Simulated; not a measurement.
GaSi2H6Cl at 2 levels of theory: results, times and hardware

GaSi2H6Cl (SMILES [SiH3][SiH+][GaH2-][Cl]) has 10 atoms, and is taken here as neutral and with spin multiplicity 1. A run at the r²SCAN-D4/def2-SVP level (116 basis functions) needed 1.3 s, on 2 threads of an Intel Xeon 6975P-C (Granite Rapids). Every run below took under ten seconds.

Neighbour distances include: Ga–Cl 2.19 Å, Ga–Si 2.44 Å, Si–Si 2.36 Å, Ga–H 1.56 Å. Single points, computed with an electronic-structure code. Each one ran with 2 threads of an Intel Xeon 6975P-C (Granite Rapids).

Method     Basis                     Energy (hartree)  HOMO–LUMO gap (eV)  Wall time  Notes
r²SCAN-D4  def2-SVP (116 functions)  −2966.97943       3.11                1.3 s      no search from other starts
HF         STO-3G (51 functions)     −2930.19431       –                   0.26 s

No ratio is drawn from the two times, since the runs differ in settings.

The r²SCAN-D4/def2-SVP run was launched with:
    dft run input.yaml --threads 2 --pin off --max-ram 4350MiB --events-out events.jsonl --progress --plain --runs-dir runs

Times are wall-clock times, each measured once on a shared host, where other jobs can slow it. The times of the program are those of a development build of December 2026. Unless noted, its times include a search for a lower state from other starts. Results belong to these settings; their convergence is not shown here.
